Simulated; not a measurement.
# What HF and r²SCAN cost for C6H9B

C6H9B (SMILES BC1(C#C)CCC1) has 16 atoms, and is taken here as neutral and with spin multiplicity 1. A run at the r²SCAN-D4/def2-SVP level (143 basis functions) finished in 5.1 s, on 2 threads of an Intel Xeon at 2.5 GHz (Skylake/Cascade Lake). Every run below took under ten seconds.

Neighbour distances: C–C 1.20 to 1.55 Å, B–C 1.57 Å, C–H 1.05 to 1.09 Å, B–H 1.17 Å. Single points, run with an electronic-structure code. Each one ran with 2 threads of an Intel Xeon at 2.5 GHz (Skylake/Cascade Lake).

| Method | Basis | Energy (hartree) | HOMO–LUMO gap (eV) | Wall time | Notes |
| --- | --- | --- | --- | --- | --- |
| r²SCAN-D4 | def2-SVP (143 functions) | −258.41655 | 4.55 | 5.1 s | no search from other starts |
| HF | STO-3G (44 functions) | −253.93174 | – | 0.65 s |  |

No cost ratio is given, since the runs differ in settings.

The r²SCAN-D4/def2-SVP run was launched with `dft run input.yaml --threads 2 --pin off --max-ram 5220MiB --events-out events.jsonl --progress --plain --runs-dir runs`.

Times are wall-clock times, each measured once on a shared host, where other jobs can slow it. The times of the program are those of a development build of December 2026. Unless noted, its times include a search for a lower state from other starts. The results hold for the settings shown, and need not be converged.
